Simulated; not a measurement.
# In31O47F: results and run times by method

The system is a supercell of composition In31O47F with a charge of −2 per cell. A run at the HSE06 level (79 atoms, 1×1×1 k mesh) needed 2.6 min, on 8 threads of an Arm Neoverse V2, building on an earlier run. Every run below took under five minutes.

Cell: 79 atoms, edges of 10.289 Å, angles of 90°, 13.79 Å³ per atom. Single points with forces, computed with an electronic-structure code. Settings: a 1×1×1 k mesh; no spin polarisation.

| Method | Basis | Gap (eV) | Largest force (eV/Å) | Wall time | Hardware | Notes |
| --- | --- | --- | --- | --- | --- | --- |
| PBE | PAW (an earlier set), 420 eV | 0.55 | 0.026 | 4.0 s | 8 threads, Arm Neoverse V2 | started from an earlier run |
| r²SCAN | PAW (an earlier set), 500 eV | 1.03 | 0.394 | 19 s | 8 threads, Arm Neoverse V2 |  |
| HSE06 | PAW (an earlier set), 420 eV | 2.06 | 0.634 | 2.6 min | 8 threads, Arm Neoverse V2 | started from an earlier run; also populations and analysis of states |
| HSE06 | PAW (an earlier set), 420 eV | 2.06 | 0.634 | 9.3 s | 1 × NVIDIA H100 + 4 threads, AMD EPYC 7R13 (Zen 3) | started from an earlier run; also populations and analysis of states |

No ratio to PBE is drawn for r²SCAN, HSE06 (CPU) or HSE06 (GPU), since the runs differ in hardware or settings. From PBE to HSE06 (CPU) the gap goes from 0.55 to 2.06 eV.

The HSE06 (CPU) run was launched with `dft run input.yaml --threads 8 --pin off --max-ram 19783MiB --backend cpu --events-out ev --progress --plain --runs-dir out`.

Times are wall-clock times, each measured once on a shared host, where other jobs can slow it. Other jobs may have used the GPU too. The times of the program are those of a development build of December 2026. Gaps lie between the cell's highest filled and lowest empty level on the k mesh. Results belong to these settings; their convergence is not shown here.
